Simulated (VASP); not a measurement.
# Timings for Sr2NH3O6: PBE and r²SCAN

The system is a crystal of composition Sr2NH3O6. A run at the r²SCAN level (12 atoms, 4×4×6 k mesh) needed 5.1 min in VASP, with 1 MPI rank on an Intel Xeon 6975P-C (Granite Rapids).

Cell: 12 atoms, space group P-62m, edges of 6.604, 6.604 and 3.558 Å, angles of 90°, 90° and 120°, 11.20 Å³ per atom. Single points with forces, stress and field gradients, computed with VASP 6.6.1. Settings: plane waves to 520 eV with PAW (H, N, O, Sr_sv); a 4×4×6 k mesh; no spin polarisation.

| Method | Gap (eV) | Pressure (GPa) | Largest force (eV/Å) | Wall time | Hardware |
| --- | --- | --- | --- | --- | --- |
| PBE | 2.82 | 2.9 | 0.384 | 96 s | 1 MPI rank, Intel Xeon Platinum 8488C (Sapphire Rapids) |
| r²SCAN | 3.20 | −0.4 | 0.206 | 5.1 min | 1 MPI rank, Intel Xeon 6975P-C (Granite Rapids) |

No cost ratio is given, since the runs differ in hardware and settings. The gap is 0.38 eV wider with r²SCAN than with PBE. The time of r²SCAN includes a first step with PBE, which took 83 s.

Each step of the r²SCAN run was launched with `mpirun -np 1 vasp_std > vasp.out`.

Each time is the wall time of a single run on a shared host, where other jobs can slow it. Gaps are read on the k mesh, which can miss the band edges. Results belong to these settings; their convergence is not shown here.
